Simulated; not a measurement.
# AlSiNH3F: results and run times by method

AlSiNH3F has 7 atoms, and is taken here as neutral and with spin multiplicity 1. A run at the r²SCAN-D4/def2-SVP level (79 basis functions) took 3.9 s, on 1 thread of an AMD EPYC (Zen 3). Every run below took under ten seconds.

Neighbour distances include: Al–Si 2.81 Å, Al–F 1.68 Å, Si–N 1.63 Å, Al–N 2.02 Å. Single points, computed with an electronic-structure code. Each one ran with 1 thread of an AMD EPYC (Zen 3).
- r²SCAN-D4 (def2-SVP, 79 functions; no search from other starts): 3.9 s; energy −687.95468 hartree, HOMO–LUMO gap 2.44 eV
- HF (STO-3G, 31 functions): 0.43 s; energy −678.14059 hartree

No ratio is drawn from the two times, since the runs differ in settings.

The r²SCAN-D4/def2-SVP run was launched with `dft run input.yaml --threads 1 --pin off --max-ram 2610MiB --events-out events.jsonl --progress --plain --runs-dir runs`.

Each time is the wall time of a single run on a host shared with other jobs, which makes it rough. The program was a development build of December 2026, and later builds may differ in speed. Unless noted, its times include a search for a lower state from other starts. Results belong to these settings; their convergence is not shown here.
